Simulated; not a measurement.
# CH5NSeZn: results and run times by method

CH5NSeZn (SMILES N[CH]([ZnH])[SeH]) has 9 atoms, and is taken here as neutral and with spin multiplicity 1. A geometry optimisation at the PBE0/def2-SVP level (116 basis functions) finished in 46 s, on 2 threads of an Intel Xeon Platinum 8488C (Sapphire Rapids).

Neighbour distances at the start include: C–Se 1.88 Å, Zn–C 2.01 Å, C–N 1.44 Å, Se–H 1.57 Å. Geometry optimisations, computed with an electronic-structure code. Settings: def2-SVP (116 functions).
- PBE: 41 s on 2 threads of an Intel Xeon 6975P-C (Granite Rapids); energy −4275.40635 hartree, dipole 5.30 D
- PBE0: 46 s on 2 threads of an Intel Xeon Platinum 8488C (Sapphire Rapids); energy −4275.51590 hartree, dipole 1.59 D

No ratio is drawn from the two times, since the runs differ in hardware and settings.

The PBE0 run was launched with `dft run input.yaml --threads 2 --pin off --max-ram 3072MiB --backend cpu --events-out ev --progress --plain --runs-dir out`.

Each time is the wall time of a single run on a host shared with other jobs, which makes it rough. The program was a development build of December 2026, and later builds may differ in speed. Unless noted, its times include a search for a lower state from other starts. The results hold for the settings shown, and need not be converged.
